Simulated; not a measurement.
# How long does CCSD(T) take for B2H3SOF?

B2H3SOF (SMILES BOB(F)S) has 8 atoms, and is taken here as neutral and with spin multiplicity 1. A run at the CCSD(T)/def2-TZVPP level (208 basis functions) took 84 s, on 2 threads of an Arm Neoverse V2. Every run below took under five minutes.

Neighbour distances include: B–S 1.81 Å, B–F 1.32 Å, B–O 1.35 to 1.37 Å, S–H 1.34 Å. Single points, run with an electronic-structure code. Hardware for each run: 2 threads of an Arm Neoverse V2.

| Method | Basis | Energy (hartree) | Correlation energy (hartree) | HOMO–LUMO gap (eV) | Dipole (D) | Wall time | Notes |
| --- | --- | --- | --- | --- | --- | --- | --- |
| LDA | def2-TZVPP (208 functions) | −621.91808 | – | 4.37 | – | 1.2 s |  |
| BLYP-D4 | def2-TZVPP (208 functions) | −625.00141 | – | 4.51 | – | 2.0 s |  |
| B97M-V | def2-TZVPP (208 functions) | −624.89963 | – | 5.22 | – | 9.0 s |  |
| r²SCAN-D4 | def2-TZVPP (208 functions) | −624.89791 | – | 5.23 | 1.67 | 4.5 s | also forces |
| HSE06-D4 | def2-TZVPP (208 functions) | −624.63294 | – | 6.01 | – | 3.0 s |  |
| PBE0-D4 | def2-TZVPP (208 functions) | −624.65155 | – | 6.80 | – | 2.7 s |  |
| r²SCAN0-D4 | def2-TZVPP (208 functions) | −624.86833 | – | 7.24 | – | 4.7 s |  |
| PBE-QIDH | def2-TZVPP (208 functions) | −624.53431 | – | – | – | 4.7 s | 9 frozen orbitals |
| MP2 | def2-QZVPP (388 functions) | −624.17734 | −0.91904 | – | – | 16 s | 9 frozen orbitals |
| RPA@PBE | def2-TZVPP (208 functions) | −624.54055 | −1.36389 | – | – | 4.9 s | 9 frozen orbitals |
| CCSD(T) | def2-TZVPP (208 functions) | −624.15045 | −0.91400 | – | – | 84 s | 9 frozen orbitals |

With matching settings and hardware, PBE-QIDH/def2-TZVPP took about 3.8 times as long as LDA/def2-TZVPP, RPA@PBE/def2-TZVPP about 3.9 times and CCSD(T)/def2-TZVPP about 67 times. No ratio to LDA/def2-TZVPP is drawn for r²SCAN-D4/def2-TZVPP or MP2/def2-QZVPP, since the runs differ in settings.

The CCSD(T)/def2-TZVPP run was launched with `dft run in.yaml --threads 2 --pin off --events-out ev --progress --plain --max-ram 4352MiB`.

Each time is the wall time of a single run on a host shared with other jobs, which makes it rough. The times of the program are those of a development build of December 2026. Unless noted, its times include a search for a lower state from other starts. Results belong to these settings; their convergence is not shown here.
